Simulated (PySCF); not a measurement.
# How long does PBE0 take for C5H7F3O?

C5H7F3O (SMILES FC(F)(F)CC1COC1) has 16 atoms, and is taken here as neutral and with spin multiplicity 1. A TDDFT calculation at the PBE0/def2-SVPD level (248 basis functions) took 65 s in PySCF, on 1 thread of an Intel Xeon Platinum 8259CL (Cascade Lake).

Neighbour distances: C–F 1.34 Å, C–O 1.42 Å, C–C 1.51 to 1.54 Å, C–H 1.10 to 1.11 Å. TDDFT calculation with polarisability, computed with PySCF 2.14.0 (with in-house routines). Settings: def2-SVPD (248 functions); density fitting; continuum solvent, acetonitrile. PBE0 (6 singlets) took 65 s on 1 thread of an Intel Xeon Platinum 8259CL (Cascade Lake). Result: lowest singlet excitation 6.87 eV, HOMO–LUMO gap 8.24 eV.

Another geometry was used too. Neighbour distances: C–F 1.34 Å, C–O 1.43 Å, C–C 1.52 to 1.54 Å, C–H 1.09 Å. TDDFT calculation with polarisability, computed with PySCF 2.14.0 (with in-house routines). Settings: def2-SVPD (248 functions); density fitting. BP86 (1 singlet and 2 triplets; Tamm–Dancoff) took 52 s on 1 thread of an AMD EPYC 7R13 (Zen 3). Result: lowest singlet excitation 6.12 eV, HOMO–LUMO gap 6.10 eV.

Each time is the wall time of a single run on a host shared with other jobs, which makes it rough. Results belong to these settings; their convergence is not shown here.
